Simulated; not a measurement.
# What PBE and r²SCAN cost for YPd2Si2

The system is a crystal of composition YPd2Si2. A run at the r²SCAN level (5 atoms, 8×8×6 k mesh) needed 21 s, on 1 thread of an Arm Neoverse V2. Every run below took under a minute.

Cell: 5 atoms, space group P4/mmm, edges of 4.127, 4.127 and 5.072 Å, angles of 90°, 17.27 Å³ per atom. Single points with forces and stress, run with an electronic-structure code. Settings: an 8×8×6 k mesh; no spin polarisation. Each one ran with 1 thread of an Arm Neoverse V2.

| Method | Basis | Gap (eV) | Pressure (GPa) | Largest force (eV/Å) | Wall time | Notes |
| --- | --- | --- | --- | --- | --- | --- |
| PBE | PAW, 420 eV | none | 0.0 | 0.000 | 58 s | also bands on a path, DOS, Bader charges, populations and fields on a grid |
| r²SCAN | PAW, 500 eV | none | −2.1 | 0.176 | 21 s |  |

No ratio is drawn from the two times, since the runs differ in settings.

The r²SCAN run was launched with `dft run input.yaml --threads 1 --pin off --max-ram 2560MiB --backend cpu --events-out ev --progress --plain --runs-dir out`.

Times are wall-clock times, each measured once on a host shared with other jobs, which makes it rough. The times of the program are those of a development build of December 2026. The results hold for the settings shown, and need not be converged.
